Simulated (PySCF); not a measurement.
# C10H13FNO: results and run times by method

C10H13FNO (SMILES C[NH2+]C(C)C(=O)c1cccc(F)c1) has 26 atoms, and is taken here with a charge of +1 and with spin multiplicity 1. An NMR calculation at the B3LYP/pcSseg-1 level (286 basis functions) finished in 2.0 min in PySCF, on 1 thread of an Intel Xeon Platinum 8259CL (Cascade Lake). Every run below took under five minutes.

Neighbour distances include: C–F 1.34 Å, C–O 1.22 Å, C–N 1.47 to 1.49 Å, C–C 1.38 to 1.55 Å. NMR calculations, computed with PySCF 2.14.0 (with in-house routines). Settings: pcSseg-1 (286 functions); density fitting. Hardware for each run: 1 thread of an Intel Xeon Platinum 8259CL (Cascade Lake).

| Method | Mean C shielding (ppm) | Mean H shielding (ppm) | HOMO–LUMO gap (eV) | Wall time | Notes |
| --- | --- | --- | --- | --- | --- |
| PBE | 67.4 | 26.55 | 2.93 | 3.1 min |  |
| B3LYP | 64.6 | 26.68 | 4.43 | 2.0 min |  |
| PBE0 | 70.6 | 26.53 | 4.82 | 2.4 min | also fields on a grid |

With matching settings and hardware, B3LYP took about 0.65 times as long as PBE. A ratio under one can come from fewer iterations or a quieter host. No ratio to PBE is drawn for PBE0, since the runs differ in settings.

Times are wall-clock times, each measured once on a host shared with other jobs, which makes it rough. Results belong to these settings; their convergence is not shown here.
